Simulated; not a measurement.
# How long does CCSD(T) take for C4H7ClGe?

C4H7ClGe (SMILES C=CC(Cl)=[CH][GeH3]) has 13 atoms, and is taken here as neutral and with spin multiplicity 1. A run at the CCSD(T)/def2-SVP level (141 basis functions) finished in 15 s, on 2 threads of an Intel Xeon 6975P-C (Granite Rapids).

Neighbour distances include: Ge–C 1.95 Å, C–Cl 1.77 Å, C–C 1.34 to 1.46 Å, Ge–H 1.54 Å. Single points, computed with an electronic-structure code. Hardware for each run: 2 threads of an Intel Xeon 6975P-C (Granite Rapids).

| Method | Basis | Energy (hartree) | Correlation energy (hartree) | Wall time | Notes |
| --- | --- | --- | --- | --- | --- |
| MP2 | def2-TZVPP (312 functions) | −2691.52863 | −1.09692 | 9.3 s | 18 frozen orbitals |
| CCSD(T) | def2-SVP (141 functions) | −2690.82873 | −0.98943 | 15 s | 18 frozen orbitals |

No ratio is drawn from the two times, since the runs differ in settings.

Another geometry was used too. Neighbour distances include: Ge–C 1.94 Å, C–Cl 1.73 Å, C–C 1.33 to 1.45 Å, Ge–H 1.49 Å. Single point, run with an electronic-structure code. Settings: def2-SVP (141 functions); no search from other starts. r²SCAN-D4 took 1.6 s on 2 threads of an Intel Xeon 6975P-C (Granite Rapids). Result: energy −2693.13685 hartree, HOMO–LUMO gap 4.05 eV.

The CCSD(T)/def2-SVP run was launched with `dft run input.yaml --threads 2 --pin off --max-ram 5220MiB --events-out events.jsonl --progress --plain --runs-dir runs`.

Each time is the wall time of a single run on a host shared with other jobs, which makes it rough. The times of the program are those of a development build of December 2026. Unless noted, its times include a search for a lower state from other starts. Results belong to these settings; their convergence is not shown here.
